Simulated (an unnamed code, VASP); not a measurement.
# Timings for LaGe: r²SCAN

The system is a crystal of composition LaGe. A run at the r²SCAN level (2 atoms, 10×10×10 k mesh) needed 16 s in the unnamed code, on 1 thread of an Intel Xeon Platinum 8488C (Sapphire Rapids), building on an earlier run.

Starting cell: 2 atoms, space group Fm-3m, edges of 4.218 Å, angles of 60°, 26.52 Å³ per atom. Relaxation of cell and atoms, computed with VASP 6.6.1. Settings: plane waves to 500 eV with PAW (Ge_d, La); a 10×10×10 k mesh; no spin polarisation; PBE. Result: relaxed volume 30.48 Å³/atom, no gap.

Another cell: 2 atoms, space group Fm-3m, edges of 4.275 Å, angles of 60°, 27.62 Å³ per atom. Single point with forces, stress, bands on a path, DOS, Bader charges, populations and fields on a grid, computed with the unnamed code. Settings: plane waves to 500 eV with PAW; a 10×10×10 k mesh; no spin polarisation; started from an earlier run. r²SCAN took 16 s on 1 thread of an Intel Xeon Platinum 8488C (Sapphire Rapids). Result: no gap, pressure 7.5 GPa.

The r²SCAN run was launched with `dft run input.yaml --threads 1 --pin off --max-ram 2560MiB --backend cpu --events-out ev --progress --plain --runs-dir out`.

Times are wall-clock times, each measured once on a shared host, where other jobs can slow it. The unnamed code was a development build of December 2026, and later builds may differ in speed. The results hold for the settings shown, and need not be converged.
